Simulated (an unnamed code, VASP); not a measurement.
# Timings for C8H: r²SCAN

The system is a slab of composition C8H. A run at the r²SCAN+rVV10 level (9 atoms, 18×18×1 k mesh) took 39 s in the unnamed code, on 4 threads of an Intel Xeon Platinum 8259CL (Cascade Lake).

Starting cell: 9 atoms, edges of 2.526, 2.526 and 27.688 Å, angles of 90°, 90° and 120°. Relaxation of the atoms, run with VASP 6.6.1. Settings: plane waves to 520 eV with PAW (C, H); a 15×15×1 k mesh; no spin polarisation; PBE. Result: no gap.

Another structure of this composition: 9 atoms, edges of 2.516, 2.516 and 27.599 Å, angles of 90°, 90° and 120°. Single point with forces, populations and fields on a grid, computed with the unnamed code. Settings: plane waves to 500 eV with PAW (an earlier set); an 18×18×1 k mesh; spin-polarised. r²SCAN+rVV10 took 39 s on 4 threads of an Intel Xeon Platinum 8259CL (Cascade Lake). Result: gap 1.73 eV, largest force 2.377 eV/Å, net moment 1.00 μB.

The forces show that the atoms are well away from equilibrium.

The r²SCAN+rVV10 run was launched with `dft run input.yaml --threads 4 --pin off --max-ram 10240MiB --backend cpu --events-out ev --progress --plain --runs-dir out`.

Times are wall-clock times, each measured once on a shared host, where other jobs can slow it. The unnamed code was a development build of December 2026, and later builds may differ in speed. With spin, its times can include a search for a lower state. Gaps lie between the cell's highest filled and lowest empty level on the k mesh. Some runs may not have reached the lowest state. The results hold for the settings shown, and need not be converged.
